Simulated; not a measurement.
# AlSiNH4ClF at 3 levels of theory: results, times and hardware

AlSiNH4ClF (SMILES F[SiH2][NH][AlH][Cl]) has 9 atoms, and is taken here as neutral and with spin multiplicity 1. A run at the CCSD(T)/def2-SVP level (102 basis functions) needed 6.0 s, on 2 threads of an Intel Xeon Platinum 8259CL (Cascade Lake). Every run below took under ten seconds.

Neighbour distances include: Al–Cl 2.10 Å, Si–F 1.63 Å, Si–N 1.72 Å, Al–N 1.79 Å. Single points, computed with an electronic-structure code. Each one ran with 2 threads of an Intel Xeon Platinum 8259CL (Cascade Lake).
- MP2 (def2-TZVPP, 244 functions; 17 frozen orbitals): 6.6 s; energy −1147.73218 hartree, correlation energy −0.84365 hartree
- CCSD(T) (def2-SVP, 102 functions; 17 frozen orbitals): 6.0 s; energy −1147.03715 hartree, correlation energy −0.69858 hartree

No ratio is drawn from the two times, since the runs differ in settings.

Another geometry was used too. Neighbour distances include: Al–Cl 2.02 Å, Si–F 1.61 Å, Si–N 1.74 Å, Al–N 1.80 Å. Single point, run with an electronic-structure code. Settings: def2-SVP (102 functions); no search from other starts. r²SCAN-D4 took 1.8 s on 2 threads of an Intel Xeon Platinum 8259CL (Cascade Lake). Result: energy −1148.71723 hartree.

The CCSD(T)/def2-SVP run was launched with `dft run input.yaml --threads 2 --pin off --max-ram 4350MiB --events-out events.jsonl --progress --plain --runs-dir runs`.

Each time is the wall time of a single run on a host shared with other jobs, which makes it rough. The times of the program are those of a development build of December 2026. Unless noted, its times include a search for a lower state from other starts. Results belong to these settings; their convergence is not shown here.
